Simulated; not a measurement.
# How long does HSE06 take for Si6C6F2?

The system is a slab of composition Si6C6F2. A run at the HSE06 level (14 atoms, 4×4×1 k mesh) finished in 2.3 min, on 7 threads of an Arm Neoverse V2. Every run below took under five minutes.

Starting cell: 14 atoms, edges of 3.081, 3.081 and 28.706 Å, angles of 90°, 90° and 120°. Relaxation of the atoms, computed with an electronic-structure code. Further output: populations. Settings: plane waves to 420 eV with PAW; a 6×6×1 k mesh; no spin polarisation. PBEsol took 22 s on 7 threads of an Arm Neoverse V2. Result: gap 0.89 eV.

Cell: 14 atoms, edges of 3.081, 3.081 and 28.706 Å, angles of 90°, 90° and 120°. Its atoms' positions may differ from those above. Single point with forces, populations and analysis of states, run with an electronic-structure code. Settings: plane waves to 420 eV with PAW; a 4×4×1 k mesh; no spin polarisation. HSE06 took 2.3 min on 7 threads of an Arm Neoverse V2. Result: gap 1.96 eV, largest force 0.455 eV/Å.

A busy host probably lengthened the run of HSE06.

The HSE06 run was launched with `dft run in.yaml --threads 7 --pin off --max-ram 13300MiB --runs-dir r --events-out ev --progress --plain`.

Times are wall-clock times, each measured once on a host shared with other jobs, which makes it rough. The times of the program are those of a development build of December 2026. Gaps lie between the cell's highest filled and lowest empty level on the k mesh. Results belong to these settings; their convergence is not shown here.
